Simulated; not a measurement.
# La2RhIn8 at 3 levels of theory: results, times and hardware

The system is a crystal of composition La2RhIn8. A relaxation of cell and atoms at the r²SCAN level (11 atoms, 7×7×3 k mesh) took 76 s, on 4 threads of an Intel Xeon Platinum 8488C (Sapphire Rapids). Every run below took under five minutes.

Starting cell: 11 atoms, space group P4/mmm, edges of 4.698, 4.698 and 12.344 Å, angles of 90°, 24.77 Å³ per atom. Relaxations of cell and atoms, computed with an electronic-structure code. Settings: a 7×7×3 k mesh; no spin polarisation. Each one ran with 4 threads of an Intel Xeon Platinum 8488C (Sapphire Rapids).
- PBE (plane waves to 420 eV with PAW (an earlier set)): 38 s; relaxed volume 25.80 Å³/atom, no gap
- PBEsol (plane waves to 420 eV with PAW (an earlier set)): 31 s; relaxed volume 24.42 Å³/atom, no gap
- r²SCAN (plane waves to 500 eV with PAW (an earlier set)): 76 s; relaxed volume 25.24 Å³/atom, no gap

No ratio to PBE is drawn for r²SCAN, since the runs differ in settings.

The r²SCAN run was launched with `dft run input.yaml --threads 4 --pin off --max-ram 10240MiB --backend cpu --events-out ev --progress --plain --runs-dir out`.

Each time is the wall time of a single run on a host shared with other jobs, which makes it rough. The program was a development build of December 2026, and later builds may differ in speed. The results hold for the settings shown, and need not be converged.
